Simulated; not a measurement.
# Timings for PtNi3Si4: PBE, r²SCAN and more

The system is a crystal of composition PtNi3Si4. A run at the r²SCAN level (8 atoms, 8×8×8 k mesh) needed 2.7 min, on 4 threads of an Intel Xeon at 2.5 GHz (Skylake/Cascade Lake). Every run below took under five minutes.

Cell: 8 atoms, space group P4mm, edges of 4.576, 4.576 and 4.819 Å, angles of 90°, 12.61 Å³ per atom. Single points with forces and stress, run with an electronic-structure code. Settings: no spin polarisation. Each run used 4 threads of an Intel Xeon at 2.5 GHz (Skylake/Cascade Lake).
- PBE (plane waves to 420 eV with PAW; 6×6×4 mesh): 9.1 s; no gap, pressure −0.1 GPa, largest force 0.028 eV/Å
- PBEsol (plane waves to 420 eV with PAW; 8×8×8 mesh; also bands on a path, DOS, Bader charges and populations): 2.0 min; no gap, pressure −6.1 GPa, largest force 0.097 eV/Å
- r²SCAN (plane waves to 500 eV with PAW; 8×8×8 mesh; also bands on a path, DOS, Bader charges, populations and fields on a grid): 2.7 min; no gap, pressure −5.1 GPa, largest force 0.072 eV/Å

No ratio to PBE is drawn for r²SCAN, since the runs differ in settings.

The r²SCAN run was launched with `dft run input.yaml --threads 4 --pin off --max-ram 8192MiB --backend cpu --events-out ev --progress --plain --runs-dir out`.

Times are wall-clock times, each measured once on a shared host, where other jobs can slow it. The times of the program are those of a development build of December 2026. The results hold for the settings shown, and need not be converged.
